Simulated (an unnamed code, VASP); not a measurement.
How long does HSE06 take for In3GaAs4?

The system is an interface cell of composition In3GaAs4. A run at the HSE06 level (8 atoms, 4×4×1 k mesh) finished in 18 s in the unnamed code, on one NVIDIA GB300 GPU and 8 threads of an Arm Neoverse V2.

Cell: 8 atoms, edges of 4.304, 4.304 and 11.737 Å, angles of 90°. Single points with forces, populations and analysis of states, computed with the unnamed code. Settings: a 4×4×1 k mesh; no spin polarisation. Hardware for each run: one NVIDIA GB300 GPU and 8 threads of an Arm Neoverse V2.

Method  Basis        Gap (eV)  Largest force (eV/Å)  Wall time
r²SCAN  PAW, 500 eV  0.08      0.053                 3.7 s
HSE06   PAW, 420 eV  0.39      0.006                 18 s

No ratio is drawn from the two times, since the runs differ in settings.

The cell is the same as above. Single points with forces and stress, run with VASP 6.6.1. Settings: no spin polarisation.

Method  Basis                         k mesh  Gap (eV)  Largest force (eV/Å)  Hardware                                 Notes
PBEsol  PAW (As, Ga_d, In_d), 400 eV  6×6×2   0.08      0.009                 1 MPI rank, Intel Xeon (Emerald Rapids)
r²SCAN  PAW (As, Ga_d, In_d), 440 eV  4×4×1   0.07      0.040                 1 MPI rank, Intel Xeon (Emerald Rapids)
HSE06   PAW (As, Ga_d, In_d), 400 eV  4×4×1   0.38      0.006                 1 MPI rank, Intel Xeon                   also fields on a grid

The HSE06 (unnamed code) run was launched with:
    dft run in.yaml --threads 8 --pin off --max-ram 118750MiB --runs-dir r --events-out ev --progress --plain --backend cuda --devices 0,

Times are wall-clock times, each measured once on a shared host, where other jobs can slow it. Other jobs may have used the GPU too. The unnamed code was a development build of December 2026, and later builds may differ in speed. Gaps lie between the cell's highest filled and lowest empty level on the k mesh. Results belong to these settings; their convergence is not shown here.
